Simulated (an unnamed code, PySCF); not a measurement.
# C4H11B2N at 3 levels of theory: results, times and hardware

C4H11B2N (SMILES BNBC=CCC) has 18 atoms, and is taken here as neutral and with spin multiplicity 1.

Neighbour distances include: C–C 1.33 to 1.53 Å, B–N 1.40 to 1.42 Å, B–C 1.55 Å, N–H 1.01 Å. Single points, run with the unnamed code. Each run used 4 threads of an Arm Neoverse V1.
- r²SCAN-D4 (def2-SVP, 153 functions; no search from other starts): 2.2 s; energy −263.17639 hartree
- HF (STO-3G, 46 functions): 0.18 s; energy −258.57759 hartree

No cost ratio is given, since the runs differ in settings.

Another geometry was used too. Neighbour distances include: B–N 1.40 to 1.42 Å, C–C 1.34 to 1.53 Å, B–C 1.55 Å, N–H 1.01 Å. NMR calculation with field gradients, run with PySCF 2.14.0 (with in-house routines). Settings: pcSseg-1 (174 functions); density fitting; PBE0. Result: mean C shielding 96.6 ppm, mean H shielding 27.51 ppm, HOMO–LUMO gap 6.11 eV.

The r²SCAN-D4/def2-SVP run was launched with `dft run input.yaml --threads 4 --pin off --max-ram 7830MiB --events-out events.jsonl --progress --plain --runs-dir runs`.

Times are wall-clock times, each measured once on a shared host, where other jobs can slow it. The unnamed code was a development build of December 2026, and later builds may differ in speed. Unless noted, its times include a search for a lower state from other starts. Results belong to these settings; their convergence is not shown here.
